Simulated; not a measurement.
How long does r²SCAN take for CInOSi?

CInOSi (SMILES O=[Si]=[C][In]) has 4 atoms, and is taken here as neutral and with spin multiplicity 2. A run at the r²SCAN-D4/def2-SVP level (72 basis functions) finished in 38 s, on 1 thread of an Intel Xeon 6975P-C (Granite Rapids). Every run below took under a minute.

Neighbour distances: In–C 2.26 Å, Si–O 1.51 Å, Si–C 1.74 Å. Single points, run with an electronic-structure code. Settings: unrestricted. Hardware for each run: 1 thread of an Intel Xeon 6975P-C (Granite Rapids).

Method     Basis                    Energy (hartree)  Wall time  Notes
r²SCAN-D4  def2-SVP (72 functions)  −592.64772        38 s       no search from other starts; core potential
HF         STO-3G (46 functions)    −6079.47380       16 s

No ratio is drawn from the two times, since the runs differ in settings. ⟨S²⟩ of the unrestricted determinant reaches 1.84, against 0.75 for a pure spin state.

The r²SCAN-D4/def2-SVP run was launched with:
    dft run input.yaml --threads 1 --pin off --max-ram 2610MiB --events-out events.jsonl --progress --plain --runs-dir runs

Each time is the wall time of a single run on a host shared with other jobs, which makes it rough. The times of the program are those of a development build of December 2026. Unless noted, its times include a search for a lower state from other starts. Results belong to these settings; their convergence is not shown here.
